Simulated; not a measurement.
The cost of calculations on ZnAl31O48

The system is a supercell of composition ZnAl31O48. A run at the r²SCAN level (80 atoms, 1×1×1 k mesh) finished in 25 s, on 8 threads of an Arm Neoverse V1. Every run below took under a minute.

Cell: 80 atoms, edges of 10.361 Å, angles of 55.3°, 8.76 Å³ per atom. Single points with forces, run with an electronic-structure code. Settings: a 1×1×1 k mesh; spin-polarised; total moment held. Hardware for each run: 8 threads of an Arm Neoverse V1.

Method  Basis                         Gap (eV)  Largest force (eV/Å)  Net moment (μB)  Wall time  Notes
PBE     PAW (an earlier set), 420 eV  none      0.024                 1.00             4.2 s      started from an earlier run
r²SCAN  PAW (an earlier set), 500 eV  none      0.095                 1.00             25 s

No ratio is drawn from the two times, since the runs differ in settings.

The r²SCAN run was launched with:
    dft run input.yaml --threads 8 --pin off --max-ram 19783MiB --backend cpu --events-out ev --progress --plain --runs-dir out

Times are wall-clock times, each measured once on a shared host, where other jobs can slow it. The times of the program are those of a development build of December 2026. With spin, its times can include a search for a lower state. The 1×1×1 mesh is coarse, and a denser one would cost more. Results belong to these settings; their convergence is not shown here.
